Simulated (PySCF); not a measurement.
Timings for C8H12: BLYP and PBE0

C8H12 (SMILES C=CCC12CCC1C2) has 20 atoms, and is taken here as neutral and with spin multiplicity 1. An NMR calculation at the PBE0/pcSseg-1 level (196 basis functions) took 51 s in PySCF, on 1 thread of an Arm Neoverse N1.

Neighbour distances: C–C 1.32 to 1.54 Å, C–H 1.08 to 1.09 Å. NMR calculations, run with PySCF 2.14.0 (with in-house routines). Settings: density fitting. Hardware for each run: 1 thread of an Arm Neoverse N1.

Method  Basis                      Mean C shielding (ppm)  Mean H shielding (ppm)  HOMO–LUMO gap (eV)  Wall time  Notes
BLYP    def2-SVPD (256 functions)  136.7                   29.43                   5.31                96 s
PBE0    pcSseg-1 (196 functions)   132.6                   29.21                   7.64                51 s       also field gradients

No cost ratio is given, since the runs differ in settings.

Times are wall-clock times, each measured once on a host shared with other jobs, which makes it rough. The results hold for the settings shown, and need not be converged.
